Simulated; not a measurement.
# The cost of calculations on MgSiH2Cl

MgSiH2Cl has 5 atoms, and is taken here with a charge of +1 and with spin multiplicity 1. A run at the CCSD(T)/def2-TZVPP level (144 basis functions) finished in 11 s, on 2 threads of an Arm Neoverse V1. Every run below took under a minute.

Neighbour distances: Si–Cl 2.22 Å, Mg–Cl 2.46 Å, Mg–Si 2.46 Å, Si–H 1.48 Å. Single points, run with an electronic-structure code. Settings: def2-TZVPP (144 functions). Each one ran with 2 threads of an Arm Neoverse V1.

| Method | Energy (hartree) | Correlation energy (hartree) | HOMO–LUMO gap (eV) | Wall time | Notes |
| --- | --- | --- | --- | --- | --- |
| PBE-D4 | −950.29828 | – | – | 1.5 s |  |
| r²SCAN-D4 | −950.67362 | – | – | 3.7 s |  |
| B3LYP-D4 | −950.81868 | – | – | 2.9 s |  |
| PBE0-D4 | −950.38105 | – | 3.58 | 2.3 s |  |
| ωB97M-V | −950.69858 | – | – | 9.5 s |  |
| CCSD(T) | −949.55971 | −0.54702 | – | 11 s | 11 frozen orbitals |

With matching settings and hardware, r²SCAN-D4 took about 2.5 times as long as PBE-D4, ωB97M-V about 6.3 times and CCSD(T) about 7.0 times.

The CCSD(T) run was launched with `dft run in.yaml --threads 2 --pin off --events-out ev --progress --plain --max-ram 4352MiB`.

Each time is the wall time of a single run on a shared host, where other jobs can slow it. The program was a development build of December 2026, and later builds may differ in speed. Unless noted, its times include a search for a lower state from other starts. Results belong to these settings; their convergence is not shown here.
